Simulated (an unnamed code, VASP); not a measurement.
# What HSE06 cost for Ga32SnP31

The system is a supercell of composition Ga32SnP31 with a charge of −1 per cell. A run at the HSE06 level (64 atoms, 1×1×1 shifted k mesh) needed 22 s in the unnamed code, on one NVIDIA GB200 GPU and 8 threads of an Arm Neoverse V2.

Cell: 64 atoms, edges of 10.877 Å, angles of 90°, 20.11 Å³ per atom. Single point with forces, populations and analysis of states, computed with the unnamed code. Settings: plane waves to 420 eV with PAW; a 1×1×1 shifted k mesh; no spin polarisation; symmetry off. HSE06 took 22 s on one NVIDIA GB200 GPU and 8 threads of an Arm Neoverse V2. Result: gap 2.31 eV, largest force 0.052 eV/Å.

The cell is the same as above. Single point with forces and stress, run with VASP 6.6.1. Settings: plane waves to 400 eV with PAW (Ga_d, P, Sn_d); a 1×1×1 shifted k mesh; no spin polarisation; symmetry off; PBEsol. Result: largest force 0.066 eV/Å.

The HSE06 run was launched with `dft run in.yaml --threads 8 --pin off --max-ram 118750MiB --runs-dir r --events-out ev --progress --plain --backend cuda --devices 0, --max-vram 170GiB`.

Each time is the wall time of a single run on a shared host, where other jobs can slow it. Other jobs may have used the GPU too. The unnamed code was a development build of December 2026, and later builds may differ in speed. Gaps lie between the cell's highest filled and lowest empty level on the k mesh. The results hold for the settings shown, and need not be converged.
